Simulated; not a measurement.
# AlAsH: results and run times by method

AlAsH has 3 atoms, and is taken here with a charge of +1 and with spin multiplicity 3, which need not be its ground state. A run at the CCSDTQ/STO-3G level (28 basis functions) finished in 41 s, on 1 thread of an Intel Xeon Platinum 8488C (Sapphire Rapids). Every run below took under a minute.

Neighbour distances: Al–As 2.24 Å, Al–H 1.58 Å. Single points, run with an electronic-structure code. Each run used 1 thread of an Intel Xeon Platinum 8488C (Sapphire Rapids).

| Method | Basis | Energy (hartree) | Correlation energy (hartree) | Wall time | Notes |
| --- | --- | --- | --- | --- | --- |
| PBE | cc-pVDZ (50 functions) | −2478.06823 | – | 1.2 s | unrestricted |
| B97M-V | cc-pVDZ (50 functions) | −2478.06923 | – | 5.5 s | unrestricted |
| r²SCAN | cc-pVDZ (50 functions) | −2478.50294 | – | 2.6 s | unrestricted |
| HF | cc-pVDZ (50 functions) | −2476.40115 | – | 1.1 s | unrestricted |
| B3LYP | cc-pVDZ (50 functions) | −2478.60637 | – | 1.6 s | unrestricted |
| HSE06 | cc-pVDZ (50 functions) | −2478.15492 | – | 2.7 s | unrestricted |
| PBE0 | cc-pVDZ (50 functions) | −2478.15867 | – | 1.8 s | unrestricted |
| B2PLYP | cc-pVDZ (50 functions) | −2478.00777 | – | 1.7 s | 19 frozen orbitals; unrestricted |
| MP2 | cc-pVDZ (50 functions) | −2476.50695 | −0.10981 | 1.0 s | 19 frozen orbitals; restricted open-shell |
| RPA@PBE | cc-pVDZ (50 functions) | −2476.60883 | −0.23062 | 1.8 s | 19 frozen orbitals; unrestricted |
| CCSD(T) | cc-pVDZ (50 functions) | −2476.53788 | −0.13673 | 1.9 s | 19 frozen orbitals; unrestricted |
| CCSDT | STO-3G (28 functions) | −2448.76468 | −0.05360 | 0.79 s | 19 frozen orbitals; restricted open-shell; no search from other starts |
| CCSDT(Q) | cc-pVDZ (50 functions) | −2476.53907 | −0.13792 | 7.0 s | 19 frozen orbitals; unrestricted |
| CCSDTQ | STO-3G (28 functions) | −2448.76472 | −0.05363 | 41 s | 19 frozen orbitals; restricted open-shell; also forces |

No ratio to PBE/cc-pVDZ is drawn for the higher levels, because of different settings or searches for a lower state. CCSDT(Q)/cc-pVDZ lies 1.19 millihartree below CCSD(T)/cc-pVDZ.

The CCSDTQ/STO-3G run was launched with `dft run in.yaml --threads 1 --pin off --events-out ev --progress --plain --max-ram 2393MiB`.

Times are wall-clock times, each measured once on a host shared with other jobs, which makes it rough. The program was a development build of December 2026, and later builds may differ in speed. Unless noted, its times include a search for a lower state from other starts. Results belong to these settings; their convergence is not shown here.
